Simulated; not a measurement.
# Zn34AsO36 at 3 levels of theory: results, times and hardware

The system is a supercell of composition Zn34AsO36. A run at the HSE06 level (71 atoms, 1×1×1 k mesh) needed 7.7 min, on 8 threads of an Intel Xeon at 2.5 GHz (Skylake/Cascade Lake), building on an earlier run.

Cell: 71 atoms, edges of 9.840, 9.840 and 10.588 Å, angles of 90°, 90° and 120°, 12.50 Å³ per atom. Single points with forces, run with an electronic-structure code. Settings: spin-polarised; total moment held. Hardware for each run: 8 threads of an Intel Xeon at 2.5 GHz (Skylake/Cascade Lake).
- PBE (plane waves to 420 eV with PAW (an earlier set); 1×1×1 mesh; started from an earlier run): 12 s; gap 0.05 eV, largest force 0.027 eV/Å, net moment 1.00 μB
- r²SCAN (plane waves to 500 eV with PAW (an earlier set); 2×2×2 shifted mesh): 6.9 min; no gap, largest force 0.254 eV/Å, net moment 1.00 μB
- HSE06 (plane waves to 420 eV with PAW (an earlier set); 1×1×1 mesh; started from an earlier run; also populations, field gradients and analysis of states): 7.7 min; gap 0.32 eV, largest force 0.852 eV/Å, net moment 1.00 μB

No ratio to PBE is drawn for r²SCAN or HSE06, since the runs differ in settings. The gap is 0.27 eV wider with HSE06 than with PBE. At one k point in this cell, the results of HSE06 may be off.

The HSE06 run was launched with `dft run input.yaml --threads 8 --pin off --max-ram 19783MiB --backend cpu --events-out ev --progress --plain --runs-dir out`.

Times are wall-clock times, each measured once on a host shared with other jobs, which makes it rough. The program was a development build of December 2026, and later builds may differ in speed. With spin, its times can include a search for a lower state. Gaps lie between the cell's highest filled and lowest empty level on the k mesh. The 1×1×1 mesh is coarse, and a denser one would cost more. Results belong to these settings; their convergence is not shown here.
